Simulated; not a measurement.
# What PBE and B2PLYP cost for C3H10O3

C3H10O3 has 16 atoms, and is taken here with a charge of +1 and with spin multiplicity 2. A run at the B2PLYP/def2-TZVPP level finished in 19 s, on 4 threads of an Arm Neoverse V2. Every run below took under a minute.

Neighbour distances: C–O 1.39 to 1.41 Å, C–C 1.52 to 1.53 Å, O–H 0.96 to 1.02 Å, C–H 1.09 to 1.10 Å. No bond of normal length joins H2O and C3H8O2, which come within 1.52 Å. Single points, run with an electronic-structure code. Settings: def2-TZVPP; unrestricted. Hardware for each run: 4 threads of an Arm Neoverse V2.

| Method | Energy (hartree) | Wall time | Notes |
| --- | --- | --- | --- |
| LDA | −343.10248 | 3.7 s |  |
| PBE-D4 | −345.45525 | 6.8 s |  |
| r²SCAN-D4 | −345.66409 | 11 s |  |
| B3LYP-D4 | −345.86323 | 10 s |  |
| PBE0-D4 | −345.46069 | 9.9 s |  |
| ωB97M-V | −345.68927 | 29 s |  |
| B2PLYP | −345.57132 | 19 s | 6 frozen orbitals |

No ratio to PBE-D4 is drawn for the higher levels, because of searches for a lower state.

The B2PLYP run was launched with `dft run input.yaml --threads 4 --pin off --max-ram 10240MiB --backend cpu --events-out ev --progress --plain --runs-dir out`.

Times are wall-clock times, each measured once on a shared host, where other jobs can slow it. The program was a development build of December 2026, and later builds may differ in speed. Unless noted, its times include a search for a lower state from other starts. The results hold for the settings shown, and need not be converged.
